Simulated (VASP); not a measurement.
# Rh5Cu: results and run times by method

The system is a crystal of composition Rh5Cu. A run at the r²SCAN level (6 atoms, 12×12×4 k mesh) finished in 26 min in VASP, with 1 MPI rank on an AMD EPYC (Zen 5).

Cell: 6 atoms, space group P4/mmm, edges of 2.712, 2.712 and 11.229 Å, angles of 90°, 13.76 Å³ per atom. Single points with forces, stress and fields on a grid, computed with VASP 6.6.1. Settings: a 12×12×4 k mesh; no spin polarisation.

| Method | Basis | Gap (eV) | Pressure (GPa) | Largest force (eV/Å) | Wall time | Hardware |
| --- | --- | --- | --- | --- | --- | --- |
| PBE | PAW (Cu, Rh_pv), 600 eV | none | 0.0 | 0.024 | 7.3 min | 1 MPI rank, Intel Xeon |
| r²SCAN | PAW (Cu, Rh_pv), 660 eV | none | −5.3 | 0.038 | 26 min | 1 MPI rank, AMD EPYC (Zen 5) |

No ratio is drawn from the two times, since the runs differ in hardware and settings. The time of r²SCAN includes a first step with PBE, which took 7.6 min.

Each step of the r²SCAN run was launched with `mpirun -np 1 vasp_std > vasp.out`.

Each time is the wall time of a single run on a host shared with other jobs, which makes it rough. The results hold for the settings shown, and need not be converged.
